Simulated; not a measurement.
# What PBE and PBE0 cost for CH6BClOSi

CH6BClOSi (SMILES BC(O)([SiH3])Cl) has 11 atoms, and is taken here as neutral and with spin multiplicity 1. A geometry optimisation at the PBE0-D4/6-31G level (65 basis functions) finished in 95 s, on 1 thread of an Arm Neoverse V2.

Neighbour distances at the start include: C–Cl 1.80 Å, Si–C 1.94 Å, C–O 1.41 Å, B–C 1.56 Å. Geometry optimisations, run with an electronic-structure code.
- PBE-D4 (def2-SVP, 108 functions): 21 s on 4 threads of an Arm Neoverse V2; energy −890.60067 hartree, dipole 4.06 D
- PBE0-D4 (6-31G, 65 functions): 95 s on 1 thread of an Arm Neoverse V2; energy −890.88221 hartree, dipole 4.93 D

No cost ratio is given, since the runs differ in hardware and settings.

The PBE0-D4/6-31G run was launched with `dft run input.yaml --threads 1 --pin off --max-ram 2048MiB --backend cpu --events-out ev --progress --plain --runs-dir out`.

Times are wall-clock times, each measured once on a host shared with other jobs, which makes it rough. The program was a development build of December 2026, and later builds may differ in speed. Unless noted, its times include a search for a lower state from other starts. The results hold for the settings shown, and need not be converged.
